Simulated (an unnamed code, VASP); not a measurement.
# How long does r²SCAN take for CaZnI4?

The system is a crystal of composition CaZnI4. A relaxation of cell and atoms at the r²SCAN+rVV10 level (6 atoms, 4×4×4 k mesh) finished in 2.6 min in the unnamed code, on 2 threads of an AMD EPYC 7R13 (Zen 3).

Starting cell: 6 atoms, space group I-4, edges of 6.918 Å, angles of 115.9°, 115.9° and 97.3°, 41.08 Å³ per atom. Relaxation of cell and atoms, run with the unnamed code. Settings: plane waves to 500 eV with PAW; a 4×4×4 k mesh; no spin polarisation. r²SCAN+rVV10 took 2.6 min on 2 threads of an AMD EPYC 7R13 (Zen 3). Result: relaxed volume 40.10 Å³/atom, gap 3.46 eV.

The cell is the same as at the start above. Single point with forces and stress, run with VASP 6.6.1. Settings: plane waves to 500 eV with PAW (Ca_sv, I, Zn); a 4×4×4 k mesh; no spin polarisation; PBEsol. Result: gap 3.16 eV, pressure 0.1 GPa, largest force 0.016 eV/Å.

The r²SCAN+rVV10 run was launched with `dft run input.yaml --threads 2 --pin off --max-ram 29491MiB --backend cpu --events-out ev --progress --plain --runs-dir out`.

Times are wall-clock times, each measured once on a host shared with other jobs, which makes it rough. The times of the unnamed code are those of a development build of December 2026. Gaps are read on the k mesh, which can miss the band edges. Results belong to these settings; their convergence is not shown here.
